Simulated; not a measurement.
# C2H12BNSi: results and run times by method

C2H12BNSi has 17 atoms, and is taken here as neutral and with spin multiplicity 1. A geometry optimisation at the B3LYP-D4/def2-SVP level (134 basis functions) needed 66 s, on 4 threads of an Arm Neoverse V1.

Neighbour distances at the start include: Si–N 1.75 Å, B–N 1.49 Å, B–C 1.58 Å, Si–H 1.49 Å. No bond of normal length joins C2H10BNSi and H2, which come within 2.15 Å. Geometry optimisation, run with an electronic-structure code. Settings: def2-SVP (134 functions). B3LYP-D4 took 66 s on 4 threads of an Arm Neoverse V1. Result: energy −452.41562 hartree, dipole 0.66 D.

Neighbour distances at the start include: Si–N 1.74 Å, B–N 1.49 Å, B–C 1.58 Å, Si–H 1.49 Å. No bond of normal length joins C2H10BNSi and H2, which come within 2.13 Å. Geometry optimisation, computed with an electronic-structure code. Settings: 6-31G* (103 functions). PBE0-D4 took 73 s on 2 threads of an Arm Neoverse V1. Result: energy −452.22414 hartree, dipole 0.73 D.

The B3LYP-D4/def2-SVP run was launched with `dft run input.yaml --threads 4 --pin off --max-ram 5120MiB --backend cpu --events-out ev --progress --plain --runs-dir out`.

Each time is the wall time of a single run on a host shared with other jobs, which makes it rough. The program was a development build of December 2026, and later builds may differ in speed. Unless noted, its times include a search for a lower state from other starts. The results hold for the settings shown, and need not be converged.
